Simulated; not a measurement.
# C2H4F2N2 at 11 levels of theory: results, times and hardware

C2H4F2N2 (SMILES NC(F)=NCF) has 10 atoms, and is taken here as neutral and with spin multiplicity 1. A run at the CCSD(T)/def2-TZVPP level (242 basis functions) needed 3.4 min, on 4 threads of an Arm Neoverse V2.

Neighbour distances: C–F 1.35 to 1.38 Å, C–N 1.25 to 1.42 Å, N–H 1.00 to 1.01 Å, C–H 1.10 Å. Single points, computed with an electronic-structure code. Each run used 4 threads of an Arm Neoverse V2.

| Method | Basis | Energy (hartree) | Correlation energy (hartree) | HOMO–LUMO gap (eV) | Dipole (D) | Wall time | Notes |
| --- | --- | --- | --- | --- | --- | --- | --- |
| BLYP-D4 | def2-TZVPP (242 functions) | −387.90818 | – | 5.74 | – | 1.8 s |  |
| revPBE-D4 | def2-TZVPP (242 functions) | −387.86994 | – | 5.80 | – | 1.7 s |  |
| B97M-V | def2-TZVPP (242 functions) | −387.87896 | – | 6.49 | – | 8.0 s |  |
| r²SCAN-D4 | def2-TZVPP (242 functions) | −387.78572 | – | 6.35 | 3.51 | 4.0 s | also forces |
| HSE06-D4 | def2-TZVPP (242 functions) | −387.55086 | – | 7.39 | – | 2.6 s |  |
| PBE0-D4 | def2-TZVPP (242 functions) | −387.56878 | – | 8.18 | – | 2.5 s |  |
| r²SCAN0-D4 | def2-TZVPP (242 functions) | −387.73211 | – | 8.59 | – | 4.1 s |  |
| B2PLYP | def2-TZVPP (242 functions) | −387.71146 | – | – | – | 4.8 s | 6 frozen orbitals |
| MP2 | def2-QZVPP (462 functions) | −387.33839 | −1.32287 | – | – | 19 s | 6 frozen orbitals |
| RPA@PBE | def2-TZVPP (242 functions) | −387.81065 | −1.88379 | – | – | 4.9 s | 6 frozen orbitals |
| CCSD(T) | def2-TZVPP (242 functions) | −387.28841 | −1.29001 | – | – | 3.4 min | 6 frozen orbitals |

On like hardware and at like settings, B2PLYP/def2-TZVPP took about 2.6 times as long as BLYP-D4/def2-TZVPP, RPA@PBE/def2-TZVPP about 2.7 times and CCSD(T)/def2-TZVPP about 110 times. No ratio to BLYP-D4/def2-TZVPP is drawn for r²SCAN-D4/def2-TZVPP or MP2/def2-QZVPP, since the runs differ in settings.

The CCSD(T)/def2-TZVPP run was launched with `dft run in.yaml --threads 4 --pin off --events-out ev --progress --plain --max-ram 10444MiB`.

Each time is the wall time of a single run on a shared host, where other jobs can slow it. The times of the program are those of a development build of December 2026. Unless noted, its times include a search for a lower state from other starts. Results belong to these settings; their convergence is not shown here.
